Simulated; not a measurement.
What HF and r²SCAN cost for AlSiH5O4

AlSiH5O4 has 11 atoms, and is taken here as neutral and with spin multiplicity 1. A run at the r²SCAN-D4/def2-SVP level (117 basis functions) finished in 2.3 s, on 2 threads of an Arm Neoverse V1. Every run below took under ten seconds.

Neighbour distances include: Al–Si 2.49 Å, Si–O 1.61 to 1.62 Å, Al–O 1.67 Å, Al–H 1.52 Å. Single points, computed with an electronic-structure code. Each run used 2 threads of an Arm Neoverse V1.

Method     Basis                     Energy (hartree)  HOMO–LUMO gap (eV)  Wall time  Notes
r²SCAN-D4  def2-SVP (117 functions)  −835.37136        3.84                2.3 s      no search from other starts
HF         STO-3G (43 functions)     −822.89669        –                   0.22 s

No ratio is drawn from the two times, since the runs differ in settings.

The r²SCAN-D4/def2-SVP run was launched with:
    dft run input.yaml --threads 2 --pin off --max-ram 5220MiB --events-out events.jsonl --progress --plain --runs-dir runs

Times are wall-clock times, each measured once on a host shared with other jobs, which makes it rough. The program was a development build of December 2026, and later builds may differ in speed. Unless noted, its times include a search for a lower state from other starts. The results hold for the settings shown, and need not be converged.
